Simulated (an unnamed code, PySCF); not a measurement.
# C2H10N2Si2 at 3 levels of theory: results, times and hardware

C2H10N2Si2 (SMILES C=N[SiH2]N(C)[SiH3]) has 16 atoms, and is taken here as neutral and with spin multiplicity 1. An NMR calculation at the PBE0/pcSseg-1 level (166 basis functions) finished in PySCF, on 1 thread of an Arm Neoverse N1.

Neighbour distances: Si–N 1.73 to 1.74 Å, C–N 1.25 to 1.45 Å, Si–H 1.45 to 1.47 Å, C–H 1.09 to 1.10 Å. Single points, run with the unnamed code. Hardware for each run: 4 threads of an Arm Neoverse V2.

| Method | Basis | Energy (hartree) | Wall time | Notes |
| --- | --- | --- | --- | --- |
| r²SCAN-D4 | def2-SVP (142 functions) | −770.23658 | 1.6 s | no search from other starts |
| HF | STO-3G (48 functions) | −759.32756 | 0.16 s |  |

No ratio is drawn from the two times, since the runs differ in settings.

Another geometry was used too. Neighbour distances: Si–N 1.72 to 1.74 Å, C–N 1.24 to 1.45 Å, Si–H 1.46 to 1.47 Å, C–H 1.09 Å. NMR calculation with field gradients, computed with PySCF 2.14.0 (with in-house routines). Settings: pcSseg-1 (166 functions); density fitting; PBE0. Result: mean C shielding 82.9 ppm, mean H shielding 26.68 ppm, HOMO–LUMO gap 5.87 eV.

The r²SCAN-D4/def2-SVP run was launched with `dft run input.yaml --threads 4 --pin off --max-ram 7830MiB --events-out events.jsonl --progress --plain --runs-dir runs`.

Each time is the wall time of a single run on a shared host, where other jobs can slow it. The times of the unnamed code are those of a development build of December 2026. Unless noted, its times include a search for a lower state from other starts. The results hold for the settings shown, and need not be converged.
